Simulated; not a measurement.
# What PBE and PBE0 cost for MoO4

MoO4 has 5 atoms, and is taken here with a charge of −2 and with spin multiplicity 3, which need not be its ground state. A run at the PBE0-D4/def2-TZVPD level (200 basis functions) finished in 40 s, on 4 threads of an Arm Neoverse V1. Every run below took under five minutes.

Neighbour distances: Mo–O 1.79 Å. Single points, computed with an electronic-structure code. Settings: def2-TZVPD (200 functions); unrestricted; no search from other starts; core potential. Each one ran with 4 threads of an Arm Neoverse V1.

| Method | Energy (hartree) | Wall time | Notes |
| --- | --- | --- | --- |
| PBE-D4 | −369.04044 | 48 s | started from an earlier run |
| r²SCAN-D4 | −369.17793 | 78 s | started from an earlier run |
| PBE0-D4 | −368.91762 | 40 s |  |

No ratio to PBE-D4 is drawn for r²SCAN-D4 or PBE0-D4, because of different settings or a start from an earlier run. The highest filled level lies above zero in at least one run, where the extra charge is then held only by the finite basis.

The PBE0-D4 run was launched with `dft run in.yaml --threads 4 --pin off --events-out ev --progress --plain --max-ram 3916MiB`.

Times are wall-clock times, each measured once on a shared host, where other jobs can slow it. The program was a development build of December 2026, and later builds may differ in speed. The results hold for the settings shown, and need not be converged.
